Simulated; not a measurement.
# InSiNH8O3: results and run times by method

InSiNH8O3 (SMILES [OH][InH2-][NH2+][SiH](O)O) has 14 atoms, and is taken here as neutral and with spin multiplicity 1. A run at the CCSD(T)/def2-SVP level (140 basis functions) took 86 s, on 2 threads of an Arm Neoverse V1.

Neighbour distances include: In–O 2.08 Å, In–N 2.37 Å, Si–O 1.62 to 1.65 Å, Si–N 1.81 Å. Single points, run with an electronic-structure code. Settings: core potential. Each run used 2 threads of an Arm Neoverse V1.

| Method | Basis | Energy (hartree) | Correlation energy (hartree) | Wall time | Notes |
| --- | --- | --- | --- | --- | --- |
| MP2 | def2-TZVPP (328 functions) | −763.52738 | −1.38243 | 21 s | 13 frozen orbitals |
| CCSD(T) | def2-SVP (140 functions) | −762.68394 | −1.01763 | 86 s | 13 frozen orbitals |

No ratio is drawn from the two times, since the runs differ in settings.

Another geometry was used too. Neighbour distances include: In–O 2.00 Å, In–N 2.31 Å, Si–O 1.60 to 1.62 Å, Si–N 1.79 Å. Single point, run with an electronic-structure code. Settings: def2-SVP (140 functions); no search from other starts; core potential. r²SCAN-D4 took 4.8 s on 2 threads of an Arm Neoverse V1. Result: energy −764.58968 hartree, HOMO–LUMO gap 5.96 eV.

The CCSD(T)/def2-SVP run was launched with `dft run input.yaml --threads 2 --pin off --max-ram 6090MiB --events-out events.jsonl --progress --plain --runs-dir runs`.

Each time is the wall time of a single run on a host shared with other jobs, which makes it rough. The program was a development build of December 2026, and later builds may differ in speed. Unless noted, its times include a search for a lower state from other starts. Results belong to these settings; their convergence is not shown here.
